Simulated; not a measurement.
# Timings for C3H8Cl3NTi: PBE and PBE0

C3H8Cl3NTi has 16 atoms, and is taken here as neutral and with spin multiplicity 1. A geometry optimisation at the PBE0-D4/def2-SVP level (181 basis functions) needed 84 s, on 4 threads of an Arm Neoverse V2.

Neighbour distances at the start include: Ti–Cl 2.14 to 2.15 Å, Ti–N 1.80 Å, Ti–C 2.81 Å, C–N 1.45 Å. Geometry optimisation, run with an electronic-structure code. Settings: def2-SVP (181 functions); no search from other starts. PBE0-D4 took 84 s on 4 threads of an Arm Neoverse V2. Result: energy −2402.68215 hartree, HOMO–LUMO gap 4.75 eV, dipole 4.22 D.

Neighbour distances at the start include: Ti–Cl 2.34 to 2.37 Å, Ti–N 2.06 Å, Ti–C 2.81 to 2.84 Å, C–N 1.46 to 1.48 Å. Geometry optimisation, run with an electronic-structure code. Settings: def2-SVP (181 functions). PBE-D4 took 17 s on one NVIDIA H100 GPU and 4 threads of an AMD EPYC 7R13 (Zen 3). Result: energy −2402.54529 hartree, dipole 3.92 D.

The PBE0-D4 run was launched with `dft run in.yaml --threads 4 --pin off --events-out ev --progress --plain --max-ram 4787MiB`.

Each time is the wall time of a single run on a shared host, where other jobs can slow it. Other jobs may have used the GPU too. The program was a development build of December 2026, and later builds may differ in speed. Unless noted, its times include a search for a lower state from other starts. Results belong to these settings; their convergence is not shown here.
